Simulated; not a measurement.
# Timings for RuZn14O16: PBE, HSE06 and more

The system is a supercell of composition RuZn14O16. A run at the HSE06 level (31 atoms, 1×1×1 shifted k mesh) needed 39 s, on 8 threads of an Intel Xeon Platinum 8488C (Sapphire Rapids), building on an earlier run.

Cell: 31 atoms, edges of 6.560, 6.560 and 10.588 Å, angles of 90°, 90° and 120°, 12.73 Å³ per atom. Single points with forces, run with an electronic-structure code. Settings: a 1×1×1 shifted k mesh; no spin polarisation. Hardware for each run: 8 threads of an Intel Xeon Platinum 8488C (Sapphire Rapids).
- PBE (plane waves to 550 eV with PAW (an earlier set)): 5.7 s; gap 0.79 eV, largest force 0.031 eV/Å
- r²SCAN (plane waves to 500 eV with PAW (an earlier set)): 6.5 s; gap 1.14 eV, largest force 0.266 eV/Å
- HSE06 (plane waves to 420 eV with PAW (an earlier set); started from an earlier run; also populations and analysis of states): 39 s; gap 2.64 eV, largest force 1.017 eV/Å

No ratio to PBE is drawn for r²SCAN or HSE06, since the runs differ in settings.

The HSE06 run was launched with `dft run input.yaml --threads 8 --pin off --max-ram 19783MiB --backend cpu --events-out ev --progress --plain --runs-dir out`.

Times are wall-clock times, each measured once on a host shared with other jobs, which makes it rough. The program was a development build of December 2026, and later builds may differ in speed. Gaps lie between the cell's highest filled and lowest empty level on the k mesh. The 1×1×1 mesh is coarse, and a denser one would cost more. Results belong to these settings; their convergence is not shown here.
